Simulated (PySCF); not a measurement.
# Timings for C5H7ClO: KT2, PBE0 and more

C5H7ClO (SMILES ClC1CC=COC1) has 14 atoms, and is taken here as neutral and with spin multiplicity 1. An NMR calculation at the PBE0/pcSseg-1 level (161 basis functions) finished in 18 s in PySCF, on 1 thread of an Arm Neoverse V2.

Neighbour distances: C–Cl 1.78 Å, C–O 1.36 to 1.41 Å, C–C 1.33 to 1.53 Å, C–H 1.08 to 1.10 Å. NMR calculations, run with PySCF 2.14.0 (with in-house routines). Settings: density fitting.
- KT2 (IGLO-II, 209 functions): 29 s on 1 thread of an Arm Neoverse V2; mean C shielding 110.3 ppm, mean H shielding 27.96 ppm, HOMO–LUMO gap 4.92 eV
- BHandHLYP (pcSseg-1, 161 functions; also field gradients): 27 s on 1 thread of an Intel Xeon Platinum 8259CL (Cascade Lake); mean C shielding 102.3 ppm, mean H shielding 27.93 ppm, HOMO–LUMO gap 9.34 eV
- PBE0 (pcSseg-1, 161 functions; also field gradients): 18 s on 1 thread of an Arm Neoverse V2; mean C shielding 102.9 ppm, mean H shielding 27.70 ppm, HOMO–LUMO gap 7.19 eV

No ratio to KT2/IGLO-II is drawn for BHandHLYP/pcSseg-1 or PBE0/pcSseg-1, since the runs differ in hardware or settings.

Each time is the wall time of a single run on a shared host, where other jobs can slow it. Results belong to these settings; their convergence is not shown here.
